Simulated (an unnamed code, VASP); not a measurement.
# ZrB3: results and run times by method

The system is a crystal of composition ZrB3. A relaxation of cell and atoms at the r²SCAN level (4 atoms, 18×18×18 k mesh) took 4.2 min in the unnamed code, on 1 thread of an Arm Neoverse V1.

Starting cell: 4 atoms, space group I4/mmm, edges of 4.552 Å, angles of 137.2°, 137.2° and 62.1°, 10.75 Å³ per atom. Relaxation of cell and atoms, run with the unnamed code. Settings: plane waves to 500 eV with PAW; an 18×18×18 k mesh; no spin polarisation. r²SCAN took 4.2 min on 1 thread of an Arm Neoverse V1. Result: relaxed volume 10.46 Å³/atom, no gap.

Another cell: 4 atoms, space group I4/mmm, edges of 4.517 Å, angles of 137.5°, 137.5° and 61.7°, 10.40 Å³ per atom. Single point with forces, stress and fields on a grid, computed with VASP 6.6.1. Settings: plane waves to 520 eV with PAW (B, Zr_sv); an 8×8×8 k mesh; no spin polarisation; PBE. Result: no gap, pressure 0.1 GPa.

The r²SCAN run was launched with `dft run input.yaml --threads 1 --pin off --max-ram 2560MiB --backend cpu --events-out ev --progress --plain --runs-dir out`.

Each time is the wall time of a single run on a shared host, where other jobs can slow it. The unnamed code was a development build of December 2026, and later builds may differ in speed. The results hold for the settings shown, and need not be converged.
